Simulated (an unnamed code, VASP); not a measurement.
# What r²SCAN cost for KBaH3

The system is a crystal of composition KBaH3. A relaxation of cell and atoms at the r²SCAN+rVV10 level (5 atoms, 6×6×6 k mesh) needed 81 s in the unnamed code, on 2 threads of an Arm Neoverse V1.

Starting cell: 5 atoms, space group R3m, edges of 7.214 Å, angles of 33.2°, 20.04 Å³ per atom. Relaxation of cell and atoms, run with the unnamed code. Settings: plane waves to 500 eV with PAW; a 6×6×6 k mesh; no spin polarisation. r²SCAN+rVV10 took 81 s on 2 threads of an Arm Neoverse V1. Result: relaxed volume 20.51 Å³/atom, gap 3.24 eV.

Starting cell: 10 atoms, space group P1, edges of 7.200, 7.127 and 14.289 Å, angles of 33.7°, 33.4° and 33.4°, 19.90 Å³ per atom. Relaxation of cell and atoms, run with VASP 6.6.1. Settings: plane waves to 500 eV with PAW (Ba_sv, H, K_sv); a 6×6×4 k mesh; no spin polarisation; PBEsol. Result: relaxed volume 20.28 Å³/atom, gap 2.65 eV.

The r²SCAN+rVV10 run was launched with `dft run input.yaml --threads 2 --pin off --max-ram 2211MiB --backend cpu --events-out ev --progress --plain --runs-dir out`.

Each time is the wall time of a single run on a shared host, where other jobs can slow it. The unnamed code was a development build of December 2026, and later builds may differ in speed. Gaps are read on the k mesh, which can miss the band edges. Results belong to these settings; their convergence is not shown here.
